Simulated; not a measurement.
# What PBE and B3LYP cost for GaH2Cl2

GaH2Cl2 has 5 atoms, and is taken here as neutral and with spin multiplicity 2. A geometry optimisation at the B3LYP/def2-SVP level (78 basis functions) finished in 15 s, on 2 threads of an Arm Neoverse V2.

Neighbour distances at the start: Ga–Cl 2.20 Å, H–H 0.72 Å. No bond of normal length joins GaCl2 and H2, which come within 2.77 Å. Geometry optimisation, computed with an electronic-structure code. Settings: def2-SVP (78 functions); unrestricted. B3LYP took 15 s on 2 threads of an Arm Neoverse V2. Result: energy −2846.04779 hartree, dipole 1.68 D.

Neighbour distances at the start: Ga–Cl 2.20 Å, H–H 0.72 Å. No bond of normal length joins GaCl2 and H2, which come within 2.77 Å. Geometry optimisation, run with an electronic-structure code. Settings: def2-SVP (78 functions); unrestricted. PBE took 7.9 s on 2 threads of an Arm Neoverse V1. Result: energy −2845.29144 hartree, dipole 1.52 D.

The B3LYP run was launched with `dft run input.yaml --threads 2 --pin off --max-ram 3072MiB --backend cpu --events-out ev --progress --plain --runs-dir out`.

Each time is the wall time of a single run on a shared host, where other jobs can slow it. The program was a development build of December 2026, and later builds may differ in speed. Unless noted, its times include a search for a lower state from other starts. Results belong to these settings; their convergence is not shown here.
